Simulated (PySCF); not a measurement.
# Timings for C6H12O: HCTH407 and PBE0

C6H12O (SMILES CCCC(C)C=O) has 19 atoms, and is taken here as neutral and with spin multiplicity 1. An NMR calculation at the PBE0/pcSseg-1 level (179 basis functions) needed 27 s in PySCF, on 1 thread of an AMD EPYC 7B13 (Zen 3).

Neighbour distances: C–O 1.20 Å, C–C 1.50 to 1.53 Å, C–H 1.09 to 1.11 Å. NMR calculations, computed with PySCF 2.14.0 (with in-house routines). Settings: pcSseg-1 (179 functions); density fitting. Hardware for each run: 1 thread of an AMD EPYC 7B13 (Zen 3).
- HCTH407: 38 s; mean C shielding 123.2 ppm, mean H shielding 29.68 ppm, HOMO–LUMO gap 4.00 eV
- PBE0 (also field gradients): 27 s; mean C shielding 126.5 ppm, mean H shielding 29.78 ppm, HOMO–LUMO gap 6.69 eV

No ratio is drawn from the two times, since the runs differ in settings.

Each time is the wall time of a single run on a host shared with other jobs, which makes it rough. Results belong to these settings; their convergence is not shown here.
